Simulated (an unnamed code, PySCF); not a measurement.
# Timings for AlOClF: PBE and more

AlOClF has 4 atoms, and is taken here with a charge of −1 and with spin multiplicity 1.

Neighbour distances: Al–Cl 2.19 Å, Al–F 1.70 Å, Al–O 1.63 Å. Single points, computed with the unnamed code. Settings: def2-TZVPP (146 functions). Hardware for each run: 1 thread of an Arm Neoverse V2.

| Method | Energy (hartree) | Correlation energy (hartree) | Wall time | Notes |
| --- | --- | --- | --- | --- |
| PBE | −877.53953 | – | 2.4 s |  |
| SVWN5 | −874.35527 | – | 1.3 s |  |
| r²SCAN | −877.90331 | – | 5.7 s |  |
| HF | −876.02588 | – | 1.9 s |  |
| B3LYP | −878.07246 | – | 3.6 s |  |
| PBE0-D4 | −877.59118 | – | 3.6 s |  |
| ωB97M-V | −877.95777 | – | 11 s |  |
| B2PLYP | −877.69829 | – | 6.0 s | 12 frozen orbitals |
| MP2 | −876.79840 | −0.77251 | 2.4 s | 12 frozen orbitals |
| RPA@PBE | −877.14439 | −1.17301 | 5.4 s | 12 frozen orbitals |

At the same numerical settings on the same kind of machine, ωB97M-V took about 4.4 times as long as PBE, B2PLYP about 2.5 times and RPA@PBE about 2.3 times. No ratio to PBE is drawn for MP2, since the runs differ in settings.

Another geometry was used too. Neighbour distances: Al–Cl 2.06 Å, Al–F 1.63 Å, Al–O 1.72 Å. Single point, computed with PySCF 2.14.0. Settings: aug-cc-pVDZ-DK (100 functions); sfX2C. G₀W₀@HF result: HOMO–LUMO gap 6.44 eV.

The GW gap is that between quasiparticle levels.

The G₀W₀@HF/aug-cc-pVDZ-DK run was launched with `OMP_NUM_THREADS=1 python input.py`.

Each time is the wall time of a single run on a shared host, where other jobs can slow it. The unnamed code was a development build of December 2026, and later builds may differ in speed. Unless noted, its times include a search for a lower state from other starts. The results hold for the settings shown, and need not be converged.
